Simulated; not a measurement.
# Timings for Si2H3OF: PBE, MP2 and more

Si2H3OF has 7 atoms, and is taken here with a charge of +1 and with spin multiplicity 2. A run at the MP2/def2-SVP level (79 basis functions) needed 2.8 s, on 1 thread of an Arm Neoverse N1. Every run below took under a minute.

Neighbour distances: Si–F 1.58 Å, Si–O 1.56 to 1.78 Å, Si–H 1.48 Å. Single points, computed with an electronic-structure code. Settings: def2-SVP (79 functions); unrestricted. Each run used 1 thread of an Arm Neoverse N1.

| Method | Energy (hartree) | Correlation energy (hartree) | Wall time | Notes |
| --- | --- | --- | --- | --- |
| PBE | −754.81698 | – | 4.8 s |  |
| r²SCAN | −755.16235 | – | 11 s |  |
| HF | −753.39036 | – | 2.4 s |  |
| B3LYP | −755.33290 | – | 6.6 s |  |
| MP2 | −753.91618 | −0.52582 | 2.8 s | 12 frozen orbitals |

No ratio to PBE is drawn for r²SCAN, B3LYP or MP2, because of searches for a lower state.

The MP2 run was launched with `dft run job.yaml --threads 1 --pin off --max-ram 3480MiB --events-out events.jsonl --progress --plain --runs-dir runs`.

Times are wall-clock times, each measured once on a host shared with other jobs, which makes it rough. The times of the program are those of a development build of December 2026. Unless noted, its times include a search for a lower state from other starts. The results hold for the settings shown, and need not be converged.
